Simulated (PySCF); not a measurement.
# What WP04 and PBE0 cost for C5H7BO2

C5H7BO2 (SMILES C=C(C#CC)B(O)O) has 15 atoms, and is taken here as neutral and with spin multiplicity 1. An NMR calculation at the PBE0/pcSseg-1 level (171 basis functions) needed 37 s in PySCF, on 1 thread of an Arm Neoverse N1. Every run below took under a minute.

Neighbour distances include: B–O 1.35 to 1.36 Å, C–C 1.22 to 1.45 Å, B–C 1.58 Å, O–H 0.96 Å. NMR calculations, run with PySCF 2.14.0 (with in-house routines). Settings: pcSseg-1 (171 functions); density fitting. Each one ran with 1 thread of an Arm Neoverse N1.

| Method | Mean C shielding (ppm) | Mean H shielding (ppm) | HOMO–LUMO gap (eV) | Wall time | Notes |
| --- | --- | --- | --- | --- | --- |
| PBE0 | 90.1 | 27.16 | 5.70 | 37 s | continuum solvent, dichloromethane |
| WP04 | 80.4 | 27.97 | 4.67 | 36 s |  |

No cost ratio is given, since the runs differ in settings.

Each time is the wall time of a single run on a host shared with other jobs, which makes it rough. The results hold for the settings shown, and need not be converged.
